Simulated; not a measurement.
# The cost of calculations on Zr31O64

The system is a supercell of composition Zr31O64. A run at the HSE06 level (95 atoms, 1×1×1 k mesh) finished in 47 s, on one NVIDIA H100 GPU and 4 threads of an AMD EPYC 7R13 (Zen 3), building on an earlier run. Every run below took under a minute.

Cell: 95 atoms, edges of 10.241, 10.241 and 10.568 Å, angles of 90°, 11.67 Å³ per atom. Single points with forces, run with an electronic-structure code. Settings: spin-polarised; total moment held. Each one ran with one NVIDIA H100 GPU and 4 threads of an AMD EPYC 7R13 (Zen 3).

| Method | Basis | k mesh | Gap (eV) | Largest force (eV/Å) | Net moment (μB) | Wall time | Notes |
| --- | --- | --- | --- | --- | --- | --- | --- |
| PBE | PAW (an earlier set), 420 eV | 2×2×2 shifted | 0.36 | 0.195 | 2.00 | 27 s | started from an earlier run; also populations, field gradients and analysis of states |
| r²SCAN | PAW (an earlier set), 500 eV | 1×1×1 | 0.78 | 0.695 | 2.00 | 5.3 s |  |
| HSE06 | PAW (an earlier set), 420 eV | 1×1×1 | 1.86 | 1.286 | 2.00 | 47 s | started from an earlier run; also populations, field gradients and analysis of states |

No ratio to PBE is drawn for r²SCAN or HSE06, since the runs differ in settings.

Times are wall-clock times, each measured once on a shared host, where other jobs can slow it. Other jobs may have used the GPU too. The program was a development build of December 2026, and later builds may differ in speed. With spin, its times can include a search for a lower state. Gaps lie between the cell's highest filled and lowest empty level on the k mesh. Results belong to these settings; their convergence is not shown here.
